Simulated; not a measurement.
# Timings for C8H16: r²SCAN and B3LYP

C8H16 (SMILES CC1(C)CCCCC1) has 24 atoms, and is taken here as neutral and with spin multiplicity 3, which need not be its ground state. A run at the B3LYP-D4/def2-TZVP level (344 basis functions) took 99 s, on 4 threads of an Arm Neoverse V2. Every run below took under five minutes.

Neighbour distances: C–C 1.53 to 1.54 Å, C–H 1.09 to 1.10 Å. Single point with forces, computed with an electronic-structure code. Settings: def2-TZVP (344 functions); unrestricted. B3LYP-D4 took 99 s on 4 threads of an Arm Neoverse V2. Result: energy −314.37191 hartree, dipole 0.29 D.

Another geometry was used too. Neighbour distances: C–C 1.52 to 1.54 Å, C–H 1.09 Å. Single point, run with an electronic-structure code. Settings: def2-SVP (192 functions); unrestricted; no search from other starts. r²SCAN-D4 took 14 s on 2 threads of an Intel Xeon Platinum 8259CL (Cascade Lake). Result: energy −313.78116 hartree.

The B3LYP-D4/def2-TZVP run was launched with `dft run input.yaml --threads 4 --pin off --max-ram 11264MiB --backend cpu --events-out ev --progress --plain --runs-dir out`.

Each time is the wall time of a single run on a host shared with other jobs, which makes it rough. The program was a development build of December 2026, and later builds may differ in speed. Unless noted, its times include a search for a lower state from other starts. The results hold for the settings shown, and need not be converged.
